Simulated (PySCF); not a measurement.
# Timings for C2H4MgO2: PBE, PBE0 and more

C2H4MgO2 has 9 atoms, and is taken here with a charge of +2 and with spin multiplicity 1. A run at the PBE0-D3(BJ)/def2-TZVP level (180 basis functions) needed 4.1 s in PySCF, on 1 thread of an Arm Neoverse V1. Every run below took under ten seconds.

Neighbour distances: C–O 1.13 to 1.52 Å, Mg–H 1.66 Å, C–H 1.09 to 1.10 Å. No bond of normal length joins C2H3O2 and MgH, which come within 77.96 Å. Single points, computed with PySCF 2.14.0 (with in-house routines). Settings: def2-TZVP (180 functions); density fitting. Hardware for each run: 1 thread of an Arm Neoverse V1.

| Method | Energy (hartree) | HOMO–LUMO gap (eV) | Wall time |
| --- | --- | --- | --- |
| BP86-D3(BJ) | −428.60171 | 3.67 | 9.1 s |
| PBE-D3(BJ) | −428.20428 | 3.62 | 9.1 s |
| B97-2 | −428.50934 | 5.16 | 4.3 s |
| CAM-B3LYP-D3(BJ) | −428.48516 | 7.58 | 5.4 s |
| PBE0-D3(BJ) | −428.21850 | 5.40 | 4.1 s |

On like hardware and at like settings, B97-2 took about 0.48 times as long as PBE-D3(BJ). A ratio under one can come from fewer iterations or a quieter host. No ratio to PBE-D3(BJ) is drawn for CAM-B3LYP-D3(BJ) or PBE0-D3(BJ), because of possibly different loads on the hosts.

Each time is the wall time of a single run on a host shared with other jobs, which makes it rough. The results hold for the settings shown, and need not be converged.
